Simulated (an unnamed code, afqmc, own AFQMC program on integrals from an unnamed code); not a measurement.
What PBE and B2PLYP cost for SiHO

SiHO has 3 atoms, and is taken here as neutral and with spin multiplicity 4, which need not be its ground state. A run at the B2PLYP/def2-QZVPP level (157 basis functions) took 11 s in the unnamed code, on one NVIDIA H100 GPU and 2 threads of an AMD EPYC 7R13 (Zen 3).

Neighbour distances: Si–O 1.52 Å, Si–H 1.53 Å. Single points, computed with the unnamed code.

Method          Basis                       Energy (hartree)  Correlation energy (hartree)  Dipole (D)  Wall time  Hardware                                            Notes
BLYP            cc-pVDZ (37 functions)      −365.08747        –                             –           1.5 s      1 thread, Intel Xeon 6975P-C (Granite Rapids)       unrestricted
PBE             cc-pVDZ (37 functions)      −364.87077        –                             –           1.7 s      1 thread, Intel Xeon 6975P-C (Granite Rapids)       unrestricted
r²SCAN          cc-pVDZ (37 functions)      −365.04446        –                             0.69        3.6 s      1 thread, Intel Xeon 6975P-C (Granite Rapids)       unrestricted; also forces
HF              cc-pVDZ (37 functions)      −364.22990        –                             –           0.39 s     1 thread, Intel Xeon 6975P-C (Granite Rapids)       unrestricted
B3LYP           cc-pVDZ (37 functions)      −365.11916        –                             –           1.2 s      1 thread, Intel Xeon 6975P-C (Granite Rapids)       unrestricted
PBE0            cc-pVDZ (37 functions)      −364.90203        –                             0.59        3.5 s      1 thread, Intel Xeon 6975P-C (Granite Rapids)       unrestricted; also forces
ωB97M-V         cc-pVDZ (37 functions)      −365.05186        –                             0.63        5.5 s      1 thread, Intel Xeon 6975P-C (Granite Rapids)       unrestricted; also forces
B2PLYP          def2-QZVPP (157 functions)  −365.00757        –                             –           11 s       1 × NVIDIA H100 + 2 threads, AMD EPYC 7R13 (Zen 3)  6 frozen orbitals; unrestricted
PBE-QIDH        cc-pVDZ (37 functions)      −364.77883        –                             –           2.4 s      1 thread, Intel Xeon 6975P-C (Granite Rapids)       6 frozen orbitals; unrestricted
RPA@PBE         cc-pVDZ (37 functions)      −364.57140        −0.37709                      –           2.1 s      1 thread, Intel Xeon 6975P-C (Granite Rapids)       6 frozen orbitals; unrestricted
SC-NEVPT2(3,5)  cc-pVDZ (37 functions)      −364.42517        –                             –           2.1 s      1 thread, Intel Xeon 6975P-C (Granite Rapids)       frozen core; restricted open-shell; also forces
CCSD(T)         cc-pVDZ (37 functions)      −364.45583        −0.22593                      –           7.0 s      1 thread, Intel Xeon 6975P-C (Granite Rapids)       6 frozen orbitals; unrestricted; also forces
CCSDT(Q)        cc-pVDZ (37 functions)      −364.45701        −0.22711                      –           9.0 s      1 thread, Intel Xeon 6975P-C (Granite Rapids)       6 frozen orbitals; unrestricted

No ratio to PBE/cc-pVDZ is drawn for the higher levels, because of different hardware or settings or searches for a lower state. CCSDT(Q)/cc-pVDZ lies 1.18 millihartree below CCSD(T)/cc-pVDZ.

Another geometry was used too. Neighbour distances: Si–O 1.73 Å, Si–H 1.50 Å. Single point, run with afqmc (an in-house AFQMC program). Settings: cc-pVDZ (37 functions); unrestricted; 11 correlated electrons; integrals made beforehand. AFQMC/HF (phaseless, with the HF trial state; statistical error 1.65 millihartree) result: energy −364.49505 hartree.

The geometry is the same as just above. Single points, run with the unnamed code. Settings: unrestricted.

Method  Basis                      Energy (hartree)  Correlation energy (hartree)  Wall time  Hardware                         Notes
PBE     cc-pVDZ (37 functions)     −364.90919        –                             1.5 s      1 thread, AMD EPYC 9R45 (Zen 5)
MP2     def2-mTZVP (49 functions)  −364.50129        −0.20540                      0.90 s     1 thread, Arm Neoverse V2        6 frozen orbitals

The B2PLYP/def2-QZVPP run was launched with:
    dft run in.yaml --threads 2 --pin off --events-out ev --progress --plain --max-ram 24576MiB --backend cuda --devices 0, --max-vram 18GiB

Each time is the wall time of a single run on a shared host, where other jobs can slow it. Other jobs may have used the GPU too. The times of the unnamed code are those of a development build of December 2026. Unless noted, its times include a search for a lower state from other starts. Results belong to these settings; their convergence is not shown here.
